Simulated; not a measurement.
# Hf32BO64: results and run times by method

The system is a supercell of composition Hf32BO64. A run at the r²SCAN level (97 atoms, 1×1×1 shifted k mesh) took 10 s, on one NVIDIA GB200 GPU and 8 threads of an Arm Neoverse V2. Every run below took under a minute.

Cell: 97 atoms, edges of 10.457, 10.035 and 10.083 Å, angles of 90°, 10.91 Å³ per atom. Single point with forces, populations and analysis of states, run with an electronic-structure code. Settings: plane waves to 500 eV with PAW; a 1×1×1 shifted k mesh; spin-polarised; symmetry off. r²SCAN took 10 s on one NVIDIA GB200 GPU and 8 threads of an Arm Neoverse V2. Result: gap 1.07 eV, largest force 0.176 eV/Å, net moment 1.00 μB.

Starting cell: 97 atoms, edges of 10.457, 10.035 and 10.083 Å, angles of 90°, 10.91 Å³ per atom. Its atoms' positions may differ from those above. Relaxation of the atoms, run with an electronic-structure code. Further output: populations. Settings: plane waves to 420 eV with PAW; a 1×1×1 shifted k mesh; spin-polarised; symmetry off. PBEsol took 15 s on one NVIDIA GB200 GPU and 8 threads of an Arm Neoverse V2. Result: gap 0.54 eV, net moment 1.00 μB.

The r²SCAN run was launched with `dft run in.yaml --threads 8 --pin off --max-ram 118750MiB --runs-dir r --events-out ev --progress --plain --backend cuda --devices 0, --max-vram 170GiB`.

Times are wall-clock times, each measured once on a host shared with other jobs, which makes it rough. Other jobs may have used the GPU too. The times of the program are those of a development build of December 2026. With spin, its times can include a search for a lower state. Gaps lie between the cell's highest filled and lowest empty level on the k mesh. The results hold for the settings shown, and need not be converged.
